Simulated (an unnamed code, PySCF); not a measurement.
# C3H7N: results and run times by method

C3H7N has 11 atoms, and is taken here with a charge of −1 and with spin multiplicity 2. A run at the B2PLYP/aug-cc-pVDZ level (155 basis functions) finished in 63 s in the unnamed code, on 2 threads of an Intel Xeon at 2.5 GHz.

Neighbour distances: C–N 1.27 Å, C–C 1.50 to 1.51 Å, N–H 1.02 Å, C–H 1.10 Å. Single point, computed with PySCF 2.14.0 (with in-house routines). Settings: ma-def2-TZVP (182 functions); unrestricted; density fitting; continuum solvent, acetonitrile; ωB97X-D3(BJ). Result: energy −173.44396 hartree.

Another geometry was used too. Neighbour distances: C–N 1.20 Å, C–C 1.29 to 1.62 Å, N–H 1.02 Å, C–H 0.81 to 1.28 Å. The geometry need not be a minimum. Single point, run with the unnamed code. Settings: aug-cc-pVDZ (155 functions); unrestricted. B2PLYP (4 frozen orbitals) took 63 s on 2 threads of an Intel Xeon at 2.5 GHz. Result: energy −172.85941 hartree.

The B2PLYP/aug-cc-pVDZ run was launched with `dft run in.yaml --threads 2 --pin off --events-out ev --progress --plain --max-ram 4352MiB`.

Times are wall-clock times, each measured once on a shared host, where other jobs can slow it. The unnamed code was a development build of December 2026, and later builds may differ in speed. Unless noted, its times include a search for a lower state from other starts. The results hold for the settings shown, and need not be converged.
